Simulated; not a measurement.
# Timings for Al36C: LDA, r²SCAN and more

The system is a supercell of composition Al36C. A run at the r²SCAN level (37 atoms, 2×2×2 k mesh) needed 7.2 s, on 8 threads of an Intel Xeon at 2.7 GHz. Every run below took under ten seconds.

Cell: 37 atoms, edges of 8.568, 8.568 and 11.424 Å, angles of 60°, 16.03 Å³ per atom. Single points with forces, computed with an electronic-structure code. Settings: a 2×2×2 k mesh; no spin polarisation. Hardware for each run: 8 threads of an Intel Xeon at 2.7 GHz.

| Method | Basis | Gap (eV) | Largest force (eV/Å) | Wall time |
| --- | --- | --- | --- | --- |
| LDA | PAW (an earlier set), 420 eV | none | 0.118 | 4.1 s |
| PBEsol | PAW (an earlier set), 420 eV | none | 0.045 | 4.0 s |
| r²SCAN | PAW (an earlier set), 500 eV | none | 0.111 | 7.2 s |

No ratio to LDA is drawn for r²SCAN, since the runs differ in settings.

The r²SCAN run was launched with `dft run input.yaml --threads 8 --pin off --max-ram 19783MiB --backend cpu --events-out ev --progress --plain --runs-dir out`.

Times are wall-clock times, each measured once on a shared host, where other jobs can slow it. The times of the program are those of a development build of December 2026. The 2×2×2 mesh is coarse, and a denser one would cost more. The results hold for the settings shown, and need not be converged.
